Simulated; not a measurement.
What PBE and r²SCAN cost for MgY2Se4

The system is a crystal of composition MgY2Se4. A run at the r²SCAN level (14 atoms, 5×5×5 k mesh) took 2.8 min, on 1 thread of an Arm Neoverse V2. Every run below took under five minutes.

Cell: 14 atoms, space group I-42d, edges of 7.551 Å, angles of 110.5°, 110.5° and 107.4°, 23.65 Å³ per atom. Single points with forces, stress, populations and field gradients, run with an electronic-structure code. Settings: a 5×5×5 k mesh; no spin polarisation. Each run used 1 thread of an Arm Neoverse V2.

Method  Basis        Gap (eV)  Pressure (GPa)  Largest force (eV/Å)  Wall time  Notes
PBE     PAW, 420 eV  1.80      −0.5            0.073                 2.0 min    also fields on a grid
r²SCAN  PAW, 500 eV  2.28      −1.1            0.171                 2.8 min

No ratio is drawn from the two times, since the runs differ in settings.

The r²SCAN run was launched with:
    dft run input.yaml --threads 1 --pin off --max-ram 2560MiB --backend cpu --events-out ev --progress --plain --runs-dir out

Each time is the wall time of a single run on a host shared with other jobs, which makes it rough. The times of the program are those of a development build of December 2026. Gaps are read on the k mesh, which can miss the band edges. The results hold for the settings shown, and need not be converged.
